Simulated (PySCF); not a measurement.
Timings for C5H12P2: X3LYP and PBE0

C5H12P2 (SMILES CP(CP)C1CC1) has 19 atoms, and is taken here as neutral and with spin multiplicity 1. An NMR calculation at the PBE0/pcSseg-1 level (193 basis functions) finished in 31 s in PySCF, on 1 thread of an AMD EPYC 7R43 (Zen 3). Every run below took under a minute.

Neighbour distances: C–P 1.84 to 1.87 Å, C–C 1.49 to 1.50 Å, P–H 1.39 to 1.40 Å, C–H 1.08 to 1.10 Å. NMR calculations, computed with PySCF 2.14.0 (with in-house routines). Settings: density fitting. Each one ran with 1 thread of an AMD EPYC 7R43 (Zen 3).

Method  Basis                     Mean C shielding (ppm)  Mean H shielding (ppm)  HOMO–LUMO gap (eV)  Wall time  Notes
PBE0    pcSseg-1 (193 functions)  174.0                   30.57                   7.40                31 s       also field gradients and fields on a grid
X3LYP   6-311G** (214 functions)  171.9                   31.05                   6.92                25 s

No cost ratio is given, since the runs differ in settings.

Each time is the wall time of a single run on a host shared with other jobs, which makes it rough. Results belong to these settings; their convergence is not shown here.
